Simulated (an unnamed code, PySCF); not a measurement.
# C3H5F3OS: results and run times by method

C3H5F3OS (SMILES CS(=O)CC(F)(F)F) has 13 atoms, and is taken here as neutral and with spin multiplicity 1.

Neighbour distances include: S–O 1.45 Å, C–S 1.84 to 1.90 Å, C–F 1.34 Å, C–C 1.50 Å. Single points, computed with the unnamed code. Each run used 4 threads of an Arm Neoverse V1.

| Method | Basis | Energy (hartree) | Wall time | Notes |
| --- | --- | --- | --- | --- |
| r²SCAN-D4 | def2-SVP (141 functions) | −889.47458 | 2.0 s | no search from other starts |
| HF | STO-3G (49 functions) | −876.09344 | 0.22 s |  |

No ratio is drawn from the two times, since the runs differ in settings.

Neighbour distances include: S–O 1.45 Å, C–S 1.84 to 1.90 Å, C–F 1.34 Å, C–C 1.50 Å. TDDFT calculation with polarisability and fields on a grid, run with PySCF 2.14.0 (with in-house routines). Settings: def2-SVPD (219 functions); density fitting; PBE0 (6 singlets and 2 triplets). Result: lowest singlet excitation 5.68 eV, HOMO–LUMO gap 7.14 eV.

The r²SCAN-D4/def2-SVP run was launched with `dft run input.yaml --threads 4 --pin off --max-ram 7830MiB --events-out events.jsonl --progress --plain --runs-dir runs`.

Each time is the wall time of a single run on a shared host, where other jobs can slow it. The unnamed code was a development build of December 2026, and later builds may differ in speed. Unless noted, its times include a search for a lower state from other starts. Results belong to these settings; their convergence is not shown here.
